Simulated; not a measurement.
# C8H20HfO4: results and run times by method

C8H20HfO4 has 33 atoms, and is taken here with a charge of +1 and with spin multiplicity 2. A run at the PBE0-D4/def2-SVP level (300 basis functions) finished in 94 s, on 4 threads of an Arm Neoverse N1. Every run below took under five minutes.

Neighbour distances: Hf–O 1.94 Å, C–O 1.39 Å, C–C 1.52 Å, C–H 1.10 to 1.11 Å. Single points, computed with an electronic-structure code. Settings: def2-SVP (300 functions); unrestricted; no search from other starts; core potential. Hardware for each run: 4 threads of an Arm Neoverse N1.
- PBE-D4 (started from an earlier run): 29 s; energy −664.57950 hartree
- PBE0-D4: 94 s; energy −664.57289 hartree

No cost ratio is given, since the runs differ in settings.

The PBE0-D4 run was launched with `dft run in.yaml --threads 4 --pin off --events-out ev --progress --plain --max-ram 6963MiB`.

Times are wall-clock times, each measured once on a host shared with other jobs, which makes it rough. The program was a development build of December 2026, and later builds may differ in speed. The results hold for the settings shown, and need not be converged.
